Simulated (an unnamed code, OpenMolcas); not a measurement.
The cost of calculations on GeSiH3OCl

GeSiH3OCl has 7 atoms, and is taken here with a charge of +1 and with spin multiplicity 2. A run at the CCSD(T)/6-31G* level (88 basis functions) needed 1.7 min in OpenMolcas, on 1 thread of an AMD EPYC 7R43 (Zen 3).

Neighbour distances include: Ge–Si 2.25 Å, Ge–O 1.90 Å, Si–Cl 2.04 Å, Si–O 1.63 Å. Single points, run with OpenMolcas 26.06. Settings: 6-31G* (88 functions). Each one ran with 1 thread of an AMD EPYC 7R43 (Zen 3).

Method   Energy (hartree)  Wall time  Notes
BLYP     −2903.14982       67 s       unrestricted
PBE      −2902.38335       59 s       unrestricted
TPSS     −2903.14523       91 s       unrestricted
r²SCAN   −2903.00777       87 s       unrestricted
HF       −2899.81112       17 s       unrestricted
B3LYP    −2903.18509       77 s       unrestricted
BHLYP    −2903.04654       81 s       unrestricted
PBE0     −2902.49518       75 s       unrestricted
CCSD(T)  −2900.46515       1.7 min    20 frozen orbitals; restricted open-shell

With matching settings and hardware, r²SCAN took about 1.5 times as long as PBE, and PBE0 about 1.3 times. No ratio to PBE is drawn for CCSD(T), since the runs differ in settings.

Another geometry was used too. Neighbour distances include: Ge–Si 2.59 Å, Ge–O 1.84 Å, Si–Cl 1.99 Å, Si–O 1.63 Å. Single points, computed with the unnamed code. Settings: def2-SVP (97 functions); unrestricted. Each one ran with 1 thread of an Intel Xeon Platinum 8259CL (Cascade Lake).

Method  Energy (hartree)  Correlation energy (hartree)  Notes
PBE     −2902.18013       –
HF      −2899.61754       –
B3LYP   −2902.98642       –
MP2     −2900.23232       −0.61478                      20 frozen orbitals

No ratio to PBE is drawn for B3LYP or MP2, because of searches for a lower state.

The CCSD(T)/6-31G* run was launched with:
    pymolcas run.input > run.log

Times are wall-clock times, each measured once on a host shared with other jobs, which makes it rough. The unnamed code was a development build of December 2026. Results belong to these settings; their convergence is not shown here.
